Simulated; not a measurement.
# The cost of calculations on In3Ga5P8

The system is a periodic cell of composition In3Ga5P8. A run at the HSE06 level (64 atoms, 1×1×1 shifted k mesh) finished in 24 s, on one NVIDIA GB200 GPU and 8 threads of an Arm Neoverse V2. Every run below took under a minute.

Cell: 64 atoms, space group P1, edges of 11.203 Å, angles of 90°, 21.97 Å³ per atom. Single point with forces, populations and analysis of states, computed with an electronic-structure code. Settings: plane waves to 420 eV with PAW; a 1×1×1 shifted k mesh; no spin polarisation; symmetry off. HSE06 took 24 s on one NVIDIA GB200 GPU and 8 threads of an Arm Neoverse V2. Result: gap 2.65 eV, largest force 0.074 eV/Å.

Starting cell: 64 atoms, space group P1, edges of 11.211 Å, angles of 90°, 22.02 Å³ per atom. Relaxation of the atoms and part of the cell, run with an electronic-structure code. Further output: populations. Settings: plane waves to 420 eV with PAW; a 1×1×1 shifted k mesh; no spin polarisation; symmetry off. PBEsol took 6.1 s on one NVIDIA GB200 GPU and 8 threads of an Arm Neoverse V2. Result: relaxed volume 21.97 Å³/atom, gap 1.72 eV.

The HSE06 run was launched with `dft run in.yaml --threads 8 --pin off --max-ram 118750MiB --runs-dir r --events-out ev --progress --plain --backend cuda --devices 0, --max-vram 170GiB`.

Each time is the wall time of a single run on a host shared with other jobs, which makes it rough. Other jobs may have used the GPU too. The program was a development build of December 2026, and later builds may differ in speed. Gaps are read on the k mesh, which can miss the band edges. Results belong to these settings; their convergence is not shown here.
